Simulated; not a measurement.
# The cost of calculations on CH6NO2Sc

CH6NO2Sc has 11 atoms, and is taken here with a charge of −1 and with spin multiplicity 2. A run at the HSE06-D4/6-31G* level (102 basis functions) took 9.0 s, on 2 threads of an AMD EPYC 7R13 (Zen 3). Every run below took under a minute.

Neighbour distances include: Sc–O 1.87 to 1.88 Å, Sc–N 1.99 Å, C–O 1.38 Å, O–H 0.95 Å. Single point, run with an electronic-structure code. Settings: 6-31G* (102 functions); unrestricted. HSE06-D4 took 9.0 s on 2 threads of an AMD EPYC 7R13 (Zen 3). Result: energy −1007.21091 hartree.

Another geometry was used too. Neighbour distances include: Sc–O 1.69 to 1.90 Å, Sc–N 2.06 Å, C–O 1.45 Å, Sc–H 2.47 Å. No bond of normal length joins CH4NO2Sc, H and H, which come within 1.30 Å. The geometry need not be a minimum. Single point, run with an electronic-structure code. Settings: cc-pVTZ (272 functions); unrestricted. BLYP took 13 s on one NVIDIA H100 GPU and 2 threads of an AMD EPYC 7R13 (Zen 3). Result: energy −1007.67883 hartree.

The HSE06-D4/6-31G* run was launched with `dft run in.yaml --threads 2 --pin off --events-out ev --progress --plain --max-ram 22528MiB --backend cpu`.

Times are wall-clock times, each measured once on a host shared with other jobs, which makes it rough. Other jobs may have used the GPU too. The program was a development build of December 2026, and later builds may differ in speed. Unless noted, its times include a search for a lower state from other starts. Results belong to these settings; their convergence is not shown here.
